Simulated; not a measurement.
How long does r²SCAN take for CH5AlBeSn?

CH5AlBeSn has 9 atoms, and is taken here as neutral and with spin multiplicity 1. A run at the r²SCAN-D4/def2-SVP level (92 basis functions) took 5.4 s, on 1 thread of an Intel Xeon at 2.5 GHz (Skylake/Cascade Lake). Every run below took under ten seconds.

Neighbour distances include: Sn–C 2.24 Å, Al–C 2.01 Å, Be–Al 2.28 Å, Sn–H 1.84 Å. Single points, run with an electronic-structure code. Each run used 1 thread of an Intel Xeon at 2.5 GHz (Skylake/Cascade Lake).

Method     Basis                    Energy (hartree)  Wall time  Notes
r²SCAN-D4  def2-SVP (92 functions)  −512.39354        5.4 s      no search from other starts; core potential
HF         STO-3G (51 functions)    −6256.98780       1.9 s

No cost ratio is given, since the runs differ in settings.

The r²SCAN-D4/def2-SVP run was launched with:
    dft run input.yaml --threads 1 --pin off --max-ram 2610MiB --events-out events.jsonl --progress --plain --runs-dir runs

Each time is the wall time of a single run on a shared host, where other jobs can slow it. The times of the program are those of a development build of December 2026. Unless noted, its times include a search for a lower state from other starts. Results belong to these settings; their convergence is not shown here.
